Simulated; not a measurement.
What PBE and r²SCAN cost for TiNiGa

The system is a crystal of composition TiNiGa. A run at the r²SCAN level (18 atoms, 6×6×5 k mesh) took 40 s, on 4 threads of an AMD EPYC 9R14 (Zen 4). Every run below took under five minutes.

Starting cell: 9 atoms, space group P-62m, edges of 6.761, 6.761 and 3.095 Å, angles of 90°, 90° and 120°, 13.62 Å³ per atom. Relaxation of cell and atoms, computed with an electronic-structure code. Settings: plane waves to 420 eV with PAW; a 3×3×6 k mesh; no spin polarisation. PBE took 79 s on 1 thread of an Arm Neoverse V2. Result: relaxed volume 13.94 Å³/atom, no gap.

Another cell: 18 atoms, space group P-62m, edges of 6.798, 6.798 and 6.334 Å, angles of 90°, 90° and 120°, 14.08 Å³ per atom. Single point with forces and stress, computed with an electronic-structure code. Settings: plane waves to 500 eV with PAW (an earlier set); a 6×6×5 k mesh; no spin polarisation. r²SCAN took 40 s on 4 threads of an AMD EPYC 9R14 (Zen 4). Result: no gap, pressure −4.7 GPa, largest force 0.443 eV/Å.

The r²SCAN run was launched with:
    dft run input.yaml --threads 4 --pin off --max-ram 10240MiB --backend cpu --events-out ev --progress --plain --runs-dir out

Times are wall-clock times, each measured once on a shared host, where other jobs can slow it. The program was a development build of December 2026, and later builds may differ in speed. The results hold for the settings shown, and need not be converged.
